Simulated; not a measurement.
# C4H9B at 2 levels of theory: results, times and hardware

C4H9B has 14 atoms, and is taken here with a charge of +1 and with spin multiplicity 2. A run at the PBE-QIDH/def2-TZVPD level (266 basis functions) took 9.5 s, on 4 threads of an Arm Neoverse V2. Every run below took under a minute.

Neighbour distances: C–C 1.51 to 1.56 Å, B–C 1.57 Å, C–H 1.09 to 1.10 Å, B–H 1.20 Å. Single points, computed with an electronic-structure code. Settings: unrestricted. Each run used 4 threads of an Arm Neoverse V2.

| Method | Basis | Energy (hartree) | Wall time | Notes |
| --- | --- | --- | --- | --- |
| SVWN5 | aug-cc-pVTZ (437 functions) | −180.58020 | 13 s | also forces |
| PBE-QIDH | def2-TZVPD (266 functions) | −182.07785 | 9.5 s | 5 frozen orbitals; no search from other starts |

No ratio is drawn from the two times, since the runs differ in settings.

The PBE-QIDH/def2-TZVPD run was launched with `dft run in.yaml --threads 4 --pin off --events-out ev --progress --plain --max-ram 10444MiB`.

Each time is the wall time of a single run on a host shared with other jobs, which makes it rough. The program was a development build of December 2026, and later builds may differ in speed. Unless noted, its times include a search for a lower state from other starts. The results hold for the settings shown, and need not be converged.
